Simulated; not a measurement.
C2HClIn at 8 levels of theory: results, times and hardware

C2HClIn has 5 atoms, and is taken here as neutral and with spin multiplicity 2. A run at the CCSD(T)/def2-SVP level (77 basis functions) needed 23 s, on 1 thread of an Arm Neoverse V2. Every run below took under a minute.

Neighbour distances: In–Cl 2.38 Å, In–C 2.13 Å, C–C 1.22 Å, C–H 1.08 Å. Single points, run with an electronic-structure code. Settings: def2-SVP (77 functions); unrestricted; core potential. Each run used 1 thread of an Arm Neoverse V2.

Method   Energy (hartree)  Correlation energy (hartree)  Wall time  Notes
PBE      −726.60525        –                             3.6 s
r²SCAN   −726.88772        –                             9.6 s
HF       −724.79722        –                             3.6 s
B3LYP    −726.97457        –                             4.8 s
PBE0-D4  −726.64914        –                             5.7 s
ωB97M-V  −726.79239        –                             26 s
MP2      −725.23443        −0.43720                      3.6 s      11 frozen orbitals
CCSD(T)  −725.28334        −0.48612                      23 s       11 frozen orbitals

No ratio to PBE is drawn for the higher levels, since the runs differ in settings. MP2 gives 90 % of the correlation energy of CCSD(T).

The CCSD(T) run was launched with:
    dft run molecule.yaml --threads 1 --pin off --max-ram 3480MiB --events-out events.jsonl --progress --plain --runs-dir runs

Each time is the wall time of a single run on a host shared with other jobs, which makes it rough. The times of the program are those of a development build of December 2026. Unless noted, its times include a search for a lower state from other starts. Results belong to these settings; their convergence is not shown here.
